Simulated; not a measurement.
# GeSi2H3S: results and run times by method

GeSi2H3S (SMILES [SiH]1=[Ge]=[S+][SiH2]1) has 7 atoms, and is taken here with a charge of +1 and with spin multiplicity 1. A run at the r²SCAN-D4/def2-SVP level (101 basis functions) needed 1.1 s, on 2 threads of an Intel Xeon 6975P-C (Granite Rapids).

Neighbour distances include: Ge–S 2.15 Å, Ge–Si 2.63 Å, Si–S 2.38 Å, Si–Si 2.34 Å. Single points, run with an electronic-structure code. Each one ran with 2 threads of an Intel Xeon 6975P-C (Granite Rapids).

| Method | Basis | Energy (hartree) | HOMO–LUMO gap (eV) | Wall time | Notes |
| --- | --- | --- | --- | --- | --- |
| r²SCAN-D4 | def2-SVP (101 functions) | −3055.06411 | 2.84 | 1.1 s | no search from other starts |
| HF | STO-3G (48 functions) | −3017.69612 | – | 0.20 s |  |

No ratio is drawn from the two times, since the runs differ in settings.

The r²SCAN-D4/def2-SVP run was launched with `dft run input.yaml --threads 2 --pin off --max-ram 4350MiB --events-out events.jsonl --progress --plain --runs-dir runs`.

Each time is the wall time of a single run on a shared host, where other jobs can slow it. The times of the program are those of a development build of December 2026. Unless noted, its times include a search for a lower state from other starts. The results hold for the settings shown, and need not be converged.
